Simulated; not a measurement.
# NaTl at 3 levels of theory: results, times and hardware

The system is a crystal of composition NaTl. A relaxation of cell and atoms at the r²SCAN level (4 atoms, 12×12×12 k mesh) finished in 74 s, on 1 thread of an Arm Neoverse V2. Every run below took under five minutes.

Starting cell: 4 atoms, space group Fd-3m, edges of 5.283 Å, angles of 60°, 26.06 Å³ per atom. Relaxations of cell and atoms, computed with an electronic-structure code. Settings: no spin polarisation.

| Method | Basis | k mesh | Relaxed volume (Å³/atom) | Gap (eV) | Wall time | Hardware | Notes |
| --- | --- | --- | --- | --- | --- | --- | --- |
| PBE | PAW, 420 eV | 12×12×12 | 28.30 | none | 86 s | 1 thread, Intel Xeon Platinum 8259CL (Cascade Lake) |  |
| PBEsol | PAW, 420 eV | 10×10×10 | 26.11 | none | 18 s | 1 thread, Arm Neoverse V2 | also fields on a grid |
| r²SCAN | PAW, 500 eV | 12×12×12 | 26.25 | none | 74 s | 1 thread, Arm Neoverse V2 |  |

No ratio to PBE is drawn for r²SCAN, since the runs differ in hardware and settings.

The r²SCAN run was launched with `dft run input.yaml --threads 1 --pin off --max-ram 2560MiB --backend cpu --events-out ev --progress --plain --runs-dir out`.

Each time is the wall time of a single run on a host shared with other jobs, which makes it rough. The times of the program are those of a development build of December 2026. The results hold for the settings shown, and need not be converged.
